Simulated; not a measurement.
# Ta3W at 2 levels of theory: results, times and hardware

The system is a crystal of composition Ta3W. A relaxation of cell and atoms at the r²SCAN level (4 atoms, 4×4×4 k mesh) took 22 s, on 1 thread of an Arm Neoverse V1.

Starting cell: 4 atoms, space group Pm-3m, edges of 4.102 Å, angles of 90°, 17.26 Å³ per atom. Relaxations of cell and atoms, computed with an electronic-structure code. Settings: a 4×4×4 k mesh; no spin polarisation.
- PBE (plane waves to 420 eV with PAW): 7.8 s on 1 thread of an Arm Neoverse V2; relaxed volume 18.26 Å³/atom, no gap
- r²SCAN (plane waves to 500 eV with PAW): 22 s on 1 thread of an Arm Neoverse V1; relaxed volume 18.04 Å³/atom, no gap

No cost ratio is given, since the runs differ in hardware and settings.

The r²SCAN run was launched with `dft run input.yaml --threads 1 --pin off --max-ram 2560MiB --backend cpu --events-out ev --progress --plain --runs-dir out`.

Times are wall-clock times, each measured once on a shared host, where other jobs can slow it. The times of the program are those of a development build of December 2026. The results hold for the settings shown, and need not be converged.
